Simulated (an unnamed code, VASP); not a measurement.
# The cost of calculations on Ga4BiAs3

The system is a crystal of composition Ga4BiAs3. A relaxation of cell and atoms at the r²SCAN+rVV10 level (8 atoms, 6×6×2 k mesh) took 2.3 min in the unnamed code, on 4 threads of an Intel Xeon 6975P-C (Granite Rapids).

Starting cell: 8 atoms, space group P4mm, edges of 3.684, 3.683 and 12.573 Å, angles of 90°, 21.32 Å³ per atom. Relaxation of cell and atoms, run with the unnamed code. Further output: fields on a grid. Settings: plane waves to 500 eV with PAW; a 6×6×2 k mesh; no spin polarisation. r²SCAN+rVV10 took 2.3 min on 4 threads of an Intel Xeon 6975P-C (Granite Rapids). Result: relaxed volume 21.82 Å³/atom, no gap.

The cell is the same as at the start above. Single point with forces and stress, run with VASP 6.6.1. Settings: plane waves to 500 eV with PAW (As, Bi_d, Ga_d); a 6×6×2 k mesh; no spin polarisation; PBEsol, with 1 MPI rank on an Intel Xeon (Emerald Rapids). Result: no gap, pressure 0.2 GPa, largest force 0.020 eV/Å.

The r²SCAN+rVV10 run was launched with `dft run input.yaml --threads 4 --pin off --max-ram 4608MiB --backend cpu --events-out ev --progress --plain --runs-dir out`.

Times are wall-clock times, each measured once on a host shared with other jobs, which makes it rough. The unnamed code was a development build of December 2026, and later builds may differ in speed. The results hold for the settings shown, and need not be converged.
